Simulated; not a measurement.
Timings for Rb2LiVS4: PBE, HSE06 and more

The system is a crystal of composition Rb2LiVS4. A run at the HSE06 level (16 atoms, 4×4×4 k mesh) needed 4.2 min, on one NVIDIA H100 GPU and 2 threads of an AMD EPYC 7R13 (Zen 3). Every run below took under five minutes.

Cell: 16 atoms, space group Fddd, edges of 13.425, 12.033 and 7.240 Å, angles of 84.4°, 63.1° and 32.5°, 28.19 Å³ per atom. Single points with forces, stress and bands on a path, run with an electronic-structure code. Settings: no spin polarisation. Hardware for each run: one NVIDIA H100 GPU and 2 threads of an AMD EPYC 7R13 (Zen 3).

Method  Basis        k mesh  Gap (eV)  Pressure (GPa)  Largest force (eV/Å)  Wall time
PBE     PAW, 420 eV  6×6×6   1.60      0.9             0.180                 7.5 s
r²SCAN  PAW, 500 eV  6×6×6   1.85      0.0             0.004                 8.8 s
HSE06   PAW, 420 eV  4×4×4   2.62      −0.3            0.325                 4.2 min
PBE0    PAW, 420 eV  4×4×4   3.35      −0.4            0.342                 4.1 min

No ratio to PBE is drawn for r²SCAN, HSE06 or PBE0, since the runs differ in settings.

Starting cell: 16 atoms, space group Fddd, edges of 13.630, 12.199 and 7.357 Å, angles of 84.5°, 63° and 32.5°, 29.27 Å³ per atom. Relaxation of cell and atoms, computed with an electronic-structure code. Settings: plane waves to 500 eV with PAW; a 4×4×4 k mesh; no spin polarisation. r²SCAN took 18 s on one NVIDIA H100 GPU and 2 threads of an AMD EPYC 7R13 (Zen 3). Result: relaxed volume 28.19 Å³/atom, gap 1.85 eV.

Times are wall-clock times, each measured once on a host shared with other jobs, which makes it rough. Other jobs may have used the GPU too. The program was a development build of December 2026, and later builds may differ in speed. Gaps are read on the k mesh, which can miss the band edges. The results hold for the settings shown, and need not be converged.
